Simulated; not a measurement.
# CaSiPH5 at 3 levels of theory: results, times and hardware

CaSiPH5 (SMILES [SiH3][Ca][PH2]) has 8 atoms, and is taken here as neutral and with spin multiplicity 1. A run at the CCSD(T)/def2-TZVP level (140 basis functions) finished in 72 s, on 1 thread of an AMD EPYC (Zen 3). Every run below took under five minutes.

Neighbour distances: Ca–P 2.78 Å, Ca–Si 2.96 Å, P–H 1.44 Å, Si–H 1.51 Å. Single points, computed with an electronic-structure code. Each run used 1 thread of an AMD EPYC (Zen 3).
- PBE0 (def2-TZVPD, 167 functions; also forces): 20 s; energy −1311.00604 hartree, HOMO–LUMO gap 3.55 eV, dipole 2.22 D
- CCSD(T) (def2-TZVP, 140 functions; 15 frozen orbitals): 72 s; energy −1309.91727 hartree, correlation energy −0.56877 hartree

No cost ratio is given, since the runs differ in settings.

Another geometry was used too. Neighbour distances: Ca–P 2.64 Å, Ca–Si 2.73 Å, P–H 1.40 Å, Si–H 1.47 to 1.50 Å. Single point, run with an electronic-structure code. Settings: def2-SVP (85 functions); no search from other starts. r²SCAN-D4 took 6.6 s on 1 thread of an AMD EPYC (Zen 3). Result: energy −1311.03551 hartree.

The CCSD(T)/def2-TZVP run was launched with `dft run input.yaml --threads 1 --pin off --max-ram 2610MiB --events-out events.jsonl --progress --plain --runs-dir runs`.

Each time is the wall time of a single run on a shared host, where other jobs can slow it. The times of the program are those of a development build of December 2026. Unless noted, its times include a search for a lower state from other starts. The results hold for the settings shown, and need not be converged.
